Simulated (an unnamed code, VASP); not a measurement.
# LiCl at 3 levels of theory: results, times and hardware

The system is a crystal of composition LiCl. A run at the HSE06 level (6 atoms, 6×6×2 k mesh) took 19 min in the unnamed code, on 1 thread of an Arm Neoverse V1.

Cell: 6 atoms, space group R3m, edges of 3.918, 3.918 and 9.739 Å, angles of 101.6°, 101.6° and 60°, 20.98 Å³ per atom. Single points with forces, stress, bands on a path, DOS, populations and fields on a grid, run with the unnamed code. Settings: plane waves to 420 eV with PAW; no spin polarisation. Each run used 1 thread of an Arm Neoverse V1.

| Method | k mesh | Gap (eV) | Pressure (GPa) | Wall time | Notes |
| --- | --- | --- | --- | --- | --- |
| PBE | 8×8×4 | 5.94 | 0.0 | 2.7 min | also Bader charges |
| HSE06 | 6×6×2 | 7.27 | −0.5 | 19 min |  |

No ratio is drawn from the two times, since the runs differ in settings.

Another cell: 6 atoms, space group R3m, edges of 6.359 Å, angles of 116.3°, 20.83 Å³ per atom. Single points with forces and stress, run with VASP 6.6.1. Settings: plane waves to 520 eV with PAW (Cl, Li_sv); a 6×6×6 k mesh; no spin polarisation.

| Method | Gap (eV) | Largest force (eV/Å) |
| --- | --- | --- |
| PBE | 5.73 | 0.002 |
| r²SCAN | 6.42 | 0.022 |

The gap is 0.69 eV wider with r²SCAN than with PBE.

The HSE06 run was launched with `dft run input.yaml --threads 1 --pin off --max-ram 2560MiB --backend cpu --events-out ev --progress --plain --runs-dir out`.

Times are wall-clock times, each measured once on a shared host, where other jobs can slow it. The times of the unnamed code are those of a development build of December 2026. Gaps are read on the k mesh, which can miss the band edges. The results hold for the settings shown, and need not be converged.
